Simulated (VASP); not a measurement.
# GaN (R3m) in VASP: further runs, part 2 of 3

VASP 6.6.1. The steps go on from the part before.

## (4) Elastic constants, PBEsol

INCAR

```
PREC     = Accurate       # precision mode
ENCUT    = 600            # plane-wave cutoff, eV
EDIFF    = 1E-8           # SCF threshold, eV
ISMEAR   = -1             # smearing method
SIGMA    = 0.05           # smearing width, eV
LREAL    = False          # projectors in reciprocal space
LASPH    = True           # aspherical terms in the spheres
NELM     = 100            # most SCF steps
ALGO     = Normal         # electronic algorithm
ISIF     = 3              # what is computed and relaxed
LWAVE    = False          # write WAVECAR
LCHARG   = True           # write CHGCAR
GGA      = PS             # functional
IBRION   = 6              # ionic algorithm
NFREE    = 2            
POTIM    = 0.015          # step
NSW      = 1              # ionic steps
```

KPOINTS

```
regular mesh
0
Gamma
  7 7 7
```

POSCAR

```
GaN
1.0
    0.0000000000      2.2535006075      2.2535006075
    2.2535006075      0.0000000000      2.2535006075
    2.2535006075      2.2535006075      0.0000000000
Ga N
1 1
Direct
    0.0000000000      0.0000000000      0.0000000000
    0.2500000000      0.2500000000      0.2500000000
```

Potentials or basis: VASP PAW PBE potentials, release 64 (Ga_d, N).

Started as:

```console
> cat potpaw_PBE.64/Ga_d/POTCAR potpaw_PBE.64/N/POTCAR > POTCAR
> mpirun -np 1 vasp_std > vasp.out
```

OUTCAR:

```text
PREC = Accurate
   ENCUT = 600
   EDIFF = 1E-8
   ISMEAR = -1
   LREAL = False
   LASPH = True
   NELM = 100
   ISIF = 3
   GGA = PS
   IBRION = 6
   NFREE = 2
   POTIM = 0.015
   NSW = 1

 ion  position               nearest neighbor table
   1  0.000  0.000  0.000-   2 1.95   2 1.95   2 1.95   2 1.95
   2  0.250  0.250  0.250-   1 1.95   1 1.95   1 1.95   1 1.95

  LATTYP: Found a face centered cubic cell.
 ALAT       =     4.5070012150

  Lattice vectors:

 A1 = (   0.0000000000,   2.2535006075,   2.2535006075)
 A2 = (   2.2535006075,   0.0000000000,   2.2535006075)
 A3 = (   2.2535006075,   2.2535006075,   0.0000000000)

Analysis of symmetry for initial positions (statically):
[... 5 lines left out ...]
 face centered cubic supercell.

 Subroutine GETGRP returns: Found 24 space group operations
 (whereof 24 operations were pure point group operations)
 out of a pool of 48 trial point group operations.

The static configuration has the point symmetry T_d .

Analysis of symmetry for dynamics (positions and initial velocities):
[... 5 lines left out ...]
 face centered cubic supercell.

 Subroutine GETGRP returns: Found 24 space group operations
 (whereof 24 operations were pure point group operations)
 out of a pool of 48 trial point group operations.

The dynamic configuration has the point symmetry T_d .

 Subroutine INISYM returns: Found 24 space group operations
 (whereof 24 operations are pure point group operations),
 and found     1 'primitive' translations

----------------------------------------------------------------------------------------

                                     Primitive cell

  volume of cell :      22.8877

  direct lattice vectors                    reciprocal lattice vectors
     0.000000000  2.253500607  2.253500607    -0.221877020  0.221877020  0.221877020
     2.253500607  0.000000000  2.253500607     0.221877020 -0.221877020  0.221877020
     2.253500607  2.253500607  0.000000000     0.221877020  0.221877020 -0.221877020

  length of vectors
     3.186931122  3.186931122  3.186931122     0.384302272  0.384302272  0.384302272

  position of ions in fractional coordinates (direct lattice)
     0.000000000  0.000000000  0.000000000
     0.250000000  0.250000000  0.250000000

  ion indices of the primitive-cell ions
   primitive index   ion index
                 1           1
                 2           2

----------------------------------------------------------------------------------------

 KPOINTS: regular mesh

Automatic generation of k-mesh.
 Grid dimensions read from file:
 generate k-points for:    7    7    7

 Generating k-lattice:

[... 218 lines left out ...]
------------------------ aborting loop because EDIFF is reached ----------------------------------------
[... 67 lines left out ...]
--------------------------------------- Ionic step       17  -------------------------------------------

 number of electron      18.0000005 magnetization

 Free energy of the ion-electron system (eV)
  ---------------------------------------------------
  ext. energy  EPLUGINS =         0.00000000
  ---------------------------------------------------
  free energy    TOTEN  =       -13.12084854 eV

  energy without entropy =      -13.12084854  energy(sigma->0) =      -13.12084854

 E-fermi :   6.0226     XC(G=0): -11.9017

 val. band max:        5.1801780377   @ k =   0.0000   0.0000   0.0000
 cond. band min:       6.8332530658   @ k =   0.0000   0.0000   0.0000
 fundamental gap:      1.6530750281
 Fermi energy:         6.0225718050

 k-point     1 :       0.0000    0.0000    0.0000
  band No.  band energies     occupation
      1     -10.7827      2.00000
      2      -8.2594      2.00000
      3      -8.2538      2.00000
      4      -8.2493      2.00000
      5      -7.9294      2.00000
      6      -7.9292      2.00000
      7       5.1202      2.00000
      8       5.1516      2.00000
      9       5.1802      2.00000
     10       6.8333      0.00000
     11      15.3297      0.00000
     12      15.3524      0.00000
     13      15.3776      0.00000
[... 354 lines left out ...]
  band No.  band energies     occupation
      1     -10.4903      2.00000
      2      -8.2071      2.00000
      3      -8.1973      2.00000
      4      -8.1786      2.00000
      5      -7.9443      2.00000
      6      -7.9146      2.00000
      7       3.3790      2.00000
      8       4.5086      2.00000
      9       4.5634      2.00000
     10       8.6235      0.00000
     11      13.8673      0.00000
     12      15.9687      0.00000
     13      16.0201      0.00000

 [... further k-points ...]
[... 5 lines left out ...]
  --------------------------------------------------------------------------------------
  -------------------------------------------------------------------------------------
  Total       -0.2136365     -0.2094513     -0.2094513      0.0000000      0.1178017      0.0000000
  in kB      -14.9548812    -14.6619090    -14.6619090      0.0000000      8.2462999      0.0000000
  external PRESSURE =     -14.7595664 kB  Pullay stress =       0.0000000 kB
[... 17 lines left out ...]
  FREE ENERGIE OF THE ION-ELECTRON SYSTEM (eV)
  ---------------------------------------------------
  free  energy   TOTEN  =       -13.1208485388 eV

  energy  without entropy=      -13.1208485378  energy(sigma->0) =      -13.12084854

 INTERNAL STRAIN TENSORS FROM STRAINED CELLS
 ============================================

 INTERNAL STRAIN TENSOR FOR ION    1 for displacements in x,y,z  (eV/Angst):
          X           Y           Z          XY          YZ          ZX
  --------------------------------------------------------------------------------
  x     0.00000    -0.00000    -0.00000     0.00000     7.86303     0.00000
  y     0.00000    -0.00000     0.00000     0.00000     0.00000     7.86370
  z     0.00000    -0.00000    -0.00000     7.86211     0.00000    -0.00000

 INTERNAL STRAIN TENSORS FROM DISPLACED ATOMS
 ============================================

 INTERNAL STRAIN TENSOR FOR ION    1 for displacements in x,y,z  (eV/Angst):
          X           Y           Z          XY          YZ          ZX
  --------------------------------------------------------------------------------
  x    -0.00000    -0.00000    -0.00000     0.00000     7.85726     0.00000
  y     0.00000    -0.00000     0.00000     0.00000     0.00000     7.85726
  z    -0.00000    -0.00000    -0.00000     7.85726     0.00000     0.00000

 INTERNAL STRAIN TENSOR FOR ION    2 for displacements in x,y,z  (eV/Angst):
          X           Y           Z          XY          YZ          ZX
  --------------------------------------------------------------------------------
  x    -0.00000    -0.00000    -0.00000     0.00000    -7.85343     0.00000
  y    -0.00000    -0.00000    -0.00000     0.00000     0.00000    -7.85343
  z    -0.00000    -0.00000    -0.00000    -7.85343     0.00000     0.00000

 Eigenvectors and eigenvalues of the dynamical matrix
 ----------------------------------------------------

   1 f  =   15.837613 THz    99.510656 2PiTHz  528.285900 cm-1    65.499074 meV
             X         Y         Z           dx          dy          dz
      0.000000  0.000000  0.000000     0.000521    0.028164    0.408150
      1.126750  1.126750  1.126750    -0.001162   -0.062815   -0.910315
[... 21 lines left out ...]
   6 f/i=    0.003217 THz     0.020210 2PiTHz    0.107291 cm-1     0.013302 meV
             X         Y         Z           dx          dy          dz
      0.000000  0.000000  0.000000    -0.264307    0.342719    0.803310
      1.126750  1.126750  1.126750    -0.118505    0.153662    0.360173

--------------------------------------------------------------------------------------------------------

 ELASTIC MODULI CONTR FROM IONIC RELAXATION (kBar)
 Direction    XX          YY          ZZ          XY          YZ          ZX
 --------------------------------------------------------------------------------
 XX          -0.0000     -0.0000     -0.0000     -0.0000     -0.0000     -0.0000
 YY          -0.0000     -0.0000     -0.0000     -0.0000     -0.0000     -0.0000
 ZZ          -0.0000     -0.0000     -0.0000     -0.0000     -0.0000     -0.0000
 XY          -0.0000     -0.0000     -0.0000   -360.8424      0.0000      0.0000
 YZ          -0.0000     -0.0000     -0.0000      0.0000   -360.8424      0.0000
 ZX          -0.0000     -0.0000     -0.0000      0.0000      0.0000   -360.8424
 --------------------------------------------------------------------------------

 TOTAL ELASTIC MODULI (kBar)
 Direction    XX          YY          ZZ          XY          YZ          ZX
 --------------------------------------------------------------------------------
 XX        2654.9257   1414.5511   1414.5511     -0.0000      0.0000      0.0000
 YY        1414.5511   2654.9257   1414.5511     -0.0000     -0.0000     -0.0000
 ZZ        1414.5511   1414.5511   2654.9257     -0.0000     -0.0000     -0.0000
 XY          -0.0000     -0.0000     -0.0000   1518.4100      0.0000      0.0000
 YZ           0.0000     -0.0000     -0.0000      0.0000   1518.4100      0.0000
 ZX           0.0000     -0.0000     -0.0000      0.0000      0.0000   1518.4100
 --------------------------------------------------------------------------------
```

It took 5.1 min on 1 thread of Intel Xeon 6975P-C, shared host; peak memory 0.22 GiB.

What came out:

```yaml
Elastic_constants_C11_C12_C44: 264, 140, 152 GPa
Voigt_bulk_modulus: 181 GPa
Highest_phonon_frequency_at_Γ_LO-TO_splitting_left_out: 528 cm⁻¹
```

Phonon frequencies in cm⁻¹ (negative: imaginary):
```
              q point        frequencies
(0.000, 0.000, 0.000)  0 0 0 528 528 528
```

Elastic tensor in Voigt notation (GPa, in the Cartesian axes of the cell as first typed):
```
264 140 140   0   0   0
140 264 140   0   0   0
140 140 264   0   0   0
  0   0   0 152   0   0
  0   0   0   0 152   0
  0   0   0   0   0 152
```

Clamped-ion elastic tensor (GPa):
```
264 140 140   0   0   0
140 264 140   0   0   0
140 140 264   0   0   0
  0   0   0 188   0   0
  0   0   0   0 188   0
  0   0   0   0   0 188
```

On the elastic constants: the cell is under a tension of 1.5 GPa (a pressure of −1.5 GPa), the mean of the first three numbers on the first "in kB" line of OUTCAR. That line isn't among those quoted here. By the convention of its IBRION = 6 tables, VASP leaves the pressure out of the nine constants of the upper-left block (C11, C12, …, C33). The slopes of stress against strain, which give the moduli and decide stability, include it. So 1.5 GPa was taken from those nine, and the others, such as C44, are unchanged. That makes C11 264 GPa in place of 265, and the Voigt bulk modulus 181 GPa in place of 183. The table in the OUTCAR excerpt is as VASP printed it.

Caveat: the cell is under stress, which shifts elastic constants; the PAW data sets were made with another functional, which shifts forces and pressure a little.

## (5) Optics ip, LDA

POSCAR is that of step 4.

INCAR.step1

```
SYSTEM = GaN
  EDIFF = 1E-7
  ENCUT = 470
  GGA = CA
  ISMEAR = 0
  KPAR = 4
  LASPH = .True.
  LCHARG = .True.
  LWAVE = .False.
  PREC = Accurate
  SIGMA = 0.02
```

KPOINTS.step1

```
k-points
0
Gamma
  10 10 10
```

INCAR.step2

```
SYSTEM = GaN
  ALGO = Normal
  CSHIFT = 0.1
  EDIFF = 1E-6
  ENCUT = 470
  GGA = CA
  ICHARG = 11
  ISMEAR = 0
  KPAR = 4
  LASPH = .True.
  LCHARG = .False.
  LOPTICS = .True.
  LWAVE = .False.
  NBANDS = 19
  NEDOS = 2000
  PREC = Accurate
  SIGMA = 0.05
```

KPOINTS.step2

```
Automatic mesh
0
Gamma
  10 10 10
  0 0 0
```

Potentials or basis: VASP PAW LDA potentials, release 64 (Ga_d_GW, N_GW).

Started as:

```console
> cat potpaw_LDA.64/Ga_d_GW/POTCAR potpaw_LDA.64/N_GW/POTCAR > POTCAR
> cp INCAR.step1 INCAR
> cp KPOINTS.step1 KPOINTS
> mpirun -np 4 vasp_std > vasp.out
> cp INCAR.step2 INCAR
> cp KPOINTS.step2 KPOINTS
> mpirun -np 4 vasp_std > vasp.out
```

OUTCAR:

```text
SYSTEM = GaN

   CSHIFT = 0.1
   EDIFF = 1E-6
   ENCUT = 470
   GGA = CA
   ICHARG = 11
   ISMEAR = 0
   LASPH = .True.
   PREC = Accurate

 Found     47 irreducible k-points:

 Following reciprocal coordinates:
            Coordinates               Weight
  0.000000  0.000000  0.000000      1.000000
  0.100000  0.000000  0.000000      8.000000
  0.200000  0.000000  0.000000      8.000000
  0.300000  0.000000  0.000000      8.000000
[... 365 lines left out ...]
     2.74327     5.68141     5.68141     5.68141     0.00000     0.00000     0.00000
[... 92 lines left out ...]
    53.76818     0.82264     0.82264     0.82264     0.00000     0.00000    -0.00000
    54.31684     0.82695     0.82695     0.82695     0.00000     0.00000    -0.00000

  frequency dependent IMAGINARY DIELECTRIC FUNCTION (independent particle, no local field effects) current-current
     E(ev)      X         Y         Z        XY        YZ        ZX
  --------------------------------------------------------------------------------------------------------------
     0.00000    37.50513    37.50513    37.50513    -0.00000     0.00000     0.00000
     0.54865     1.92569     1.92569     1.92569    -0.00000     0.00000     0.00000
     1.09731     1.07667     1.07667     1.07667    -0.00000     0.00000     0.00000
     1.64596     1.83782     1.83782     1.83782    -0.00000     0.00000     0.00000
     2.19462     0.83466     0.83466     0.83466    -0.00000     0.00000     0.00000
     2.74327     3.43223     3.43223     3.43223    -0.00000     0.00000    -0.00000
[... 92 lines left out ...]
    53.76818     0.00014     0.00014     0.00014     0.00000    -0.00000     0.00000
    54.31684     0.00013     0.00013     0.00013     0.00000    -0.00000     0.00000

  frequency dependent      REAL DIELECTRIC FUNCTION (independent particle, no local field effects) current-current
     E(ev)        X           Y           Z          XY          YZ          ZX
  --------------------------------------------------------------------------------------------------------------
     0.00000     6.13560     6.13560     6.13560     0.00000     0.00000     0.00000
     0.54865     6.20188     6.20188     6.20188     0.00000     0.00000     0.00000
     1.09731     6.45418     6.45418     6.45418     0.00000     0.00000     0.00000
     1.64596     7.23326     7.23326     7.23326     0.00000     0.00000    -0.00000
     2.19462     6.68449     6.68449     6.68449     0.00000     0.00000    -0.00000
     2.74327     5.43984     5.43984     5.43984     0.00000    -0.00000     0.00000
[... 92 lines left out ...]
    53.76818     0.82265     0.82265     0.82265    -0.00000    -0.00000    -0.00000
    54.31684     0.82696     0.82696     0.82696    -0.00000    -0.00000    -0.00000
```

Wall time 7.7 s (4 MPI ranks of Intel Xeon Platinum 8488C (Sapphire Rapids), shared host); peak memory 0.13 GiB.

The run converged, but some of its settings lie outside the range that counts as converged, so its numbers aren't taken as properties of the crystal.

What came out:

```yaml
Band_gap_on_the_k_mesh: 1.75 eV, direct
```

Caveat: the cutoff is under 1.25 times the usual one of these potentials, so pressure, stress and relaxed cells hold a basis-set (Pulay) error.

(Continued in part 3 of 3.)
